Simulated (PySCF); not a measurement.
# How long does B3LYP take for C2H7AlCl?

C2H7AlCl (SMILES [CH3][Al]([CH3])[ClH+]) has 11 atoms, and is taken here with a charge of +1 and with spin multiplicity 1. A run at the B3LYP-D3(BJ)/def2-TZVP level (178 basis functions) finished in 5.7 s in PySCF, on 1 thread of an Intel Xeon at 2.8 GHz. Every run below took under a minute.

Neighbour distances: Al–Cl 2.47 Å, Al–C 1.91 to 1.92 Å, Cl–H 1.30 Å, C–H 1.10 Å. Single points, run with PySCF 2.14.0 (with in-house routines). Settings: def2-TZVP (178 functions); density fitting. Hardware for each run: 1 thread of an Intel Xeon at 2.8 GHz.

| Method | Energy (hartree) | HOMO–LUMO gap (eV) | Wall time |
| --- | --- | --- | --- |
| BLYP-D3(BJ) | −782.83769 | 5.37 | 12 s |
| PBE-D3(BJ) | −782.43479 | 5.42 | 13 s |
| r²SCAN-D3(BJ) | −782.76389 | 6.02 | 18 s |
| HF | −781.06228 | 13.34 | 1.8 s |
| B3LYP-D3(BJ) | −782.93049 | 7.01 | 5.7 s |
| HSE06 | −782.54325 | 6.69 | 14 s |
| PBE0-D3(BJ) | −782.51040 | 7.48 | 5.4 s |

On like hardware and at like settings, PBE0-D3(BJ) took about 0.42 times as long as PBE-D3(BJ). A ratio under one can come from fewer iterations or a quieter host. No ratio to PBE-D3(BJ) is drawn for r²SCAN-D3(BJ), since the runs differ in settings.

Each time is the wall time of a single run on a shared host, where other jobs can slow it. Results belong to these settings; their convergence is not shown here.
